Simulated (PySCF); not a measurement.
# What PBE0 and B3LYP cost for C10H18Si2

C10H18Si2 (SMILES C[SiH](C)c1ccc([SiH](C)C)cc1) has 30 atoms, and is taken here as neutral and with spin multiplicity 1. An NMR calculation at the B3LYP/pcSseg-1 level (308 basis functions) needed 93 s in PySCF, on 1 thread of an Arm Neoverse V2. Every run below took under five minutes.

Neighbour distances: Si–C 1.88 to 1.89 Å, C–C 1.39 to 1.40 Å, Si–H 1.50 Å, C–H 1.09 to 1.10 Å. NMR calculations, run with PySCF 2.14.0 (with in-house routines). Settings: pcSseg-1 (308 functions); density fitting. Each one ran with 1 thread of an Arm Neoverse V2.

| Method | Mean C shielding (ppm) | Mean H shielding (ppm) | HOMO–LUMO gap (eV) | Wall time | Notes |
| --- | --- | --- | --- | --- | --- |
| B3LYP | 95.9 | 28.98 | 6.02 | 93 s |  |
| PBE0 | 101.6 | 28.82 | 6.39 | 1.7 min | also field gradients |

No cost ratio is given, since the runs differ in settings.

Times are wall-clock times, each measured once on a host shared with other jobs, which makes it rough. The results hold for the settings shown, and need not be converged.
